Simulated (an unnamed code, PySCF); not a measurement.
How long does full CI take for PH3S?

PH3S (SMILES [PH3]=S) has 5 atoms, and is taken here as neutral and with spin multiplicity 3, which need not be its ground state. A run at the full CI/STO-3G level (21 basis functions) took 4.2 s in the unnamed code, on 1 thread of an Intel Xeon 6975P-C (Granite Rapids).

Neighbour distances: P–S 1.91 Å, P–H 1.39 Å. Single points, run with the unnamed code. Settings: STO-3G (21 functions); unrestricted. Each run used 1 thread of an Intel Xeon 6975P-C (Granite Rapids).

Method    Energy (hartree)  Correlation energy (hartree)  Wall time  Notes
PBE       −732.39689        –                             5.7 s
revPBE    −732.61997        –                             8.4 s
r²SCAN    −732.72259        –                             38 s
HF        −731.52420        –                             0.36 s
B3LYP     −732.76076        –                             4.8 s
HSE06     −732.48861        –                             6.9 s
ωB97M-V   −732.80939        –                             70 s
B2PLYP    −732.42367        –                             6.3 s      10 frozen orbitals
MP2       −731.57057        −0.04638                      0.42 s     10 frozen orbitals
RPA@PBE   −731.65374        −0.15417                      6.3 s      10 frozen orbitals
CCSD(T)   −731.59561        −0.07141                      0.44 s     10 frozen orbitals
CCSDT     −731.59599        −0.07179                      0.74 s     10 frozen orbitals
CCSDT(Q)  −731.59601        −0.07181                      0.88 s     10 frozen orbitals
CCSDTQ    −731.59600        −0.07181                      31 s       10 frozen orbitals
full CI   −731.59600        –                             4.2 s      10 frozen orbitals

No ratio to PBE is drawn for the higher levels, because of different settings or searches for a lower state. CCSDTQ lies 0.39 millihartree below CCSD(T). A busy host probably lengthened the run of full CI.

The geometry is the same as above. Single points, run with PySCF 2.14.0. Settings: STO-6G (21 functions); unrestricted. Each one ran with 1 thread of an Arm Neoverse V2.

Method   Energy (hartree)  Correlation energy (hartree)  Dipole (D)  Notes
PBE      −738.06560        –                             1.58
r²SCAN   −738.39509        –                             1.79
PBE0     −738.15885        –                             2.00
B2PLYP   −738.07669        –                             –           10 frozen orbitals
MP2      −737.19716        −0.04662                      –           10 frozen orbitals
CISD     −737.21900        −0.06846                      –           10 frozen orbitals
CCSD(T)  −737.22232        −0.07178                      –           10 frozen orbitals

MP2 gives 65 % of the correlation energy of CCSD(T).

The full CI/STO-3G run was launched with:
    dft run job.yaml --threads 1 --pin off --max-ram 2610MiB --events-out events.jsonl --progress --plain --runs-dir runs

Times are wall-clock times, each measured once on a shared host, where other jobs can slow it. The times of the unnamed code are those of a development build of December 2026. Unless noted, its times include a search for a lower state from other starts. Results belong to these settings; their convergence is not shown here.
